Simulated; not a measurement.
# What PBE and CCSD(T) cost for Pt3Si

Pt3Si has 4 atoms, and is taken here as neutral and with spin multiplicity 1. A run at the CCSD(T)/def2-TZVP level (157 basis functions) took 5.1 min, on 2 threads of an Arm Neoverse V2, building on an earlier run. Every run below took under ten minutes.

Neighbour distances: Pt–Pt 2.52 to 2.60 Å, Pt–Si 2.22 Å. Single points, run with an electronic-structure code. Settings: def2-TZVP (157 functions); no search from other starts; core potential; started from an earlier run. Each one ran with 2 threads of an Arm Neoverse V2.

| Method | Energy (hartree) | Correlation energy (hartree) | HOMO–LUMO gap (eV) | Dipole (D) | Wall time | Notes |
| --- | --- | --- | --- | --- | --- | --- |
| PBE-D4 | −647.60282 | – | – | 0.86 | 12 s | also forces |
| revPBE-D4 | −647.81639 | – | – | – | 12 s |  |
| r²SCAN-D4 | −647.71525 | – | 0.06 | – | 12 s |  |
| HF | −644.14565 | – | 7.45 | – | 3.6 s |  |
| PBE0-D4 | −647.42820 | – | 1.82 | – | 7.5 s |  |
| CCSD(T) | −645.59471 | −1.44905 | – | – | 5.1 min | 5 frozen orbitals |

No ratio to PBE-D4 is drawn for r²SCAN-D4, PBE0-D4 or CCSD(T), since the runs differ in settings. The T1 diagnostic reaches 0.049, so coupled cluster is less dependable here than usual.

The CCSD(T) run was launched with `dft run in.yaml --threads 2 --pin off --events-out ev --progress --plain --max-ram 4352MiB`.

Times are wall-clock times, each measured once on a shared host, where other jobs can slow it. The program was a development build of December 2026, and later builds may differ in speed. Results belong to these settings; their convergence is not shown here.
